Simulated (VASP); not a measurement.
# Timings for NdTe: PBE and r²SCAN

The system is a periodic cell of composition NdTe. A run at the r²SCAN level (2 atoms, 2×2×2 shifted k mesh) finished in 4.0 min in VASP, with 1 MPI rank on an Intel Xeon.

Cell: 2 atoms, edges of 4.139, 4.065 and 4.290 Å, angles of 88.7°, 89.6° and 91.6°, 36.07 Å³ per atom. Single points with forces and stress, computed with VASP 6.6.1. Settings: a 2×2×2 shifted k mesh; no spin polarisation.
- PBE (plane waves to 600 eV with PAW (Nd, Te)): 24 s with 1 MPI rank on an Intel Xeon Platinum 8481C (Sapphire Rapids); no gap, pressure −6.8 GPa, largest force 0.130 eV/Å
- r²SCAN (plane waves to 800 eV with PAW (Nd, Te); also fields on a grid): 4.0 min with 1 MPI rank on an Intel Xeon; gap 0.10 eV, pressure −7.3 GPa, largest force 0.134 eV/Å

No cost ratio is given, since the runs differ in hardware and settings. The time of r²SCAN includes a first step with PBE, which took 24 s.

Each step of the r²SCAN run was launched with `mpirun -np 1 vasp_std > vasp.out`.

Times are wall-clock times, each measured once on a host shared with other jobs, which makes it rough. Gaps are read on the k mesh, which can miss the band edges. The 2×2×2 mesh is coarse, and a denser one would cost more. Results belong to these settings; their convergence is not shown here.
